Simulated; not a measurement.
The cost of calculations on Ca3UO6

The system is a crystal of composition Ca3UO6. A run at the r²SCAN level (20 atoms, 4×4×3 k mesh) took 2.8 min, on 1 thread of an Intel Xeon Platinum 8559C (Emerald Rapids). Every run below took under five minutes.

Cell: 20 atoms, space group P2_1/c, edges of 5.728, 5.958 and 8.301 Å, angles of 90°, 90.6° and 90°, 14.16 Å³ per atom. Single points with forces, stress, populations and field gradients, run with an electronic-structure code. Settings: a 4×4×3 k mesh; no spin polarisation. Each one ran with 1 thread of an Intel Xeon Platinum 8559C (Emerald Rapids).

Method  Basis        Gap (eV)  Pressure (GPa)  Largest force (eV/Å)  Wall time
PBE     PAW, 420 eV  2.19      2.1             0.010                 47 s
r²SCAN  PAW, 500 eV  2.40      −0.7            0.150                 2.8 min

No ratio is drawn from the two times, since the runs differ in settings.

The r²SCAN run was launched with:
    dft run input.yaml --threads 1 --pin off --max-ram 3072MiB --backend cpu --events-out ev --progress --plain --runs-dir out

Each time is the wall time of a single run on a shared host, where other jobs can slow it. The times of the program are those of a development build of December 2026. Gaps are read on the k mesh, which can miss the band edges. Results belong to these settings; their convergence is not shown here.
